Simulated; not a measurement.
# The cost of calculations on B8P7H24

B8P7H24 has 39 atoms, and is taken here with a charge of −1 and with spin multiplicity 1. A run at the CCSD(T)/def2-SVP level (358 basis functions) needed 38 s, on one NVIDIA H100 GPU and 2 threads of an AMD EPYC 7R13 (Zen 3), building on an earlier run. Every run below took under a minute.

Neighbour distances: B–P 1.94 to 1.98 Å, P–H 1.42 Å, B–H 1.22 Å. Single points, run with an electronic-structure code. Settings: no search from other starts. Each run used one NVIDIA H100 GPU and 2 threads of an AMD EPYC 7R13 (Zen 3).

| Method | Basis | Energy (hartree) | Correlation energy (hartree) | HOMO–LUMO gap (eV) | Wall time | Notes |
| --- | --- | --- | --- | --- | --- | --- |
| PBE-D4 | def2-SVP (358 functions) | −2600.67988 | – | 4.42 | 6.5 s | started from an earlier run |
| r²SCAN-D4 | def2-TZVP (651 functions) | −2602.84399 | – | 4.59 | 8.5 s | density fitting; started from an earlier run |
| HF | 6-31G (211 functions) | −2596.20551 | – | 12.29 | 5.5 s |  |
| B3LYP-D4 | 6-31G (211 functions) | −2602.80585 | – | 6.32 | 9.0 s |  |
| PBE0-D4 | def2-SVP (358 functions) | −2600.98719 | – | 6.27 | 6.5 s | started from an earlier run |
| ωB97M-V | def2-mTZVP (378 functions) | −2602.72612 | – | – | 13 s | also forces |
| RPA@PBE | def2-SVP (358 functions) | −2598.80277 | −3.05526 | – | 9.0 s | 43 frozen orbitals; started from an earlier run |
| CCSD(T) | def2-SVP (358 functions) | −2597.88563 | −1.99654 | – | 38 s | 43 frozen orbitals; started from an earlier run |

No ratio to PBE-D4/def2-SVP is drawn for the higher levels, because of different settings or a start from an earlier run. A busy host probably lengthened several of these runs.

The CCSD(T)/def2-SVP run was launched with `dft run in.yaml --threads 2 --pin off --events-out ev --progress --plain --max-ram 32768MiB --backend cuda --devices 0, --max-vram 18GiB`.

Times are wall-clock times, each measured once on a host shared with other jobs, which makes it rough. Other jobs may have used the GPU too. The times of the program are those of a development build of December 2026. Results belong to these settings; their convergence is not shown here.
